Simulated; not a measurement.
# Timings for Ta4NiO11: PBE and r²SCAN

The system is a crystal of composition Ta4NiO11. A run at the r²SCAN level (16 atoms, 8×8×4 k mesh) took 3.6 min, on 3 threads of an Intel Xeon 6975P-C (Granite Rapids). Every run below took under five minutes.

Cell: 16 atoms, space group Pmmm, edges of 3.840, 3.916 and 13.433 Å, angles of 90°, 12.62 Å³ per atom. Single points with forces, stress and populations, run with an electronic-structure code. Settings: spin-polarised.
- PBE (plane waves to 420 eV with PAW; 4×4×2 mesh): 16 s on 5 threads of an Intel Xeon 6975P-C (Granite Rapids); no gap, pressure −0.2 GPa, largest force 0.099 eV/Å, net moment 0.51 μB
- r²SCAN (plane waves to 500 eV with PAW; 8×8×4 mesh): 3.6 min on 3 threads of an Intel Xeon 6975P-C (Granite Rapids); no gap, pressure −5.4 GPa, largest force 0.076 eV/Å, net moment 1.59 μB

No cost ratio is given, since the runs differ in hardware and settings.

The r²SCAN run was launched with `dft run input.yaml --threads 3 --pin off --max-ram 10752MiB --backend cpu --events-out ev --progress --plain --runs-dir out`.

Times are wall-clock times, each measured once on a host shared with other jobs, which makes it rough. The times of the program are those of a development build of December 2026. With spin, its times can include a search for a lower state. Some runs may not have reached the lowest state. Results belong to these settings; their convergence is not shown here.
